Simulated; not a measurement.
The cost of calculations on SiH4OIF

SiH4OIF (SMILES F[SiH3].OI) has 8 atoms, and is taken here as neutral and with spin multiplicity 1. A run at the CCSD(T)/def2-SVPD level (137 basis functions) needed 2.5 min, on 1 thread of an Intel Xeon at 2.5 GHz (Skylake/Cascade Lake). Every run below took under five minutes.

Neighbour distances: O–I 1.96 Å, Si–F 1.61 Å, Si–H 1.45 to 1.46 Å, O–H 0.96 Å. No bond of normal length joins HOI and SiH3F, which come within 2.96 Å. Single points, run with an electronic-structure code. Settings: def2-SVPD (137 functions); core potential. Each run used 1 thread of an Intel Xeon at 2.5 GHz (Skylake/Cascade Lake).

Method   Energy (hartree)  Correlation energy (hartree)  Wall time  Notes
PBE-D4   −764.11179        –                             8.1 s
SVWN5    −761.67703        –                             6.9 s
HF       −761.99569        –                             5.7 s
B3LYP    −764.57050        –                             9.9 s
LC-ωPBE  −764.30081        –                             12 s
B2PLYP   −763.91157        –                             24 s       11 frozen orbitals
MP2      −762.64031        −0.64459                      17 s       11 frozen orbitals
RPA@PBE  −762.97399        −1.02465                      30 s       11 frozen orbitals
CCSD(T)  −762.69365        −0.69793                      2.5 min    11 frozen orbitals

With matching settings and hardware, B3LYP took about 1.2 times as long as PBE-D4, and B2PLYP about 3.0 times. No ratio to PBE-D4 is drawn for MP2, RPA@PBE or CCSD(T), because of different settings or possibly different loads on the hosts. MP2 gives 92 % of the correlation energy of CCSD(T). A busy host probably lengthened the runs of SVWN5, MP2 and RPA@PBE.

The CCSD(T) run was launched with:
    dft run input.yaml --threads 1 --pin off --max-ram 2610MiB --events-out events.jsonl --progress --plain --runs-dir runs

Times are wall-clock times, each measured once on a shared host, where other jobs can slow it. The program was a development build of December 2026, and later builds may differ in speed. Unless noted, its times include a search for a lower state from other starts. The results hold for the settings shown, and need not be converged.
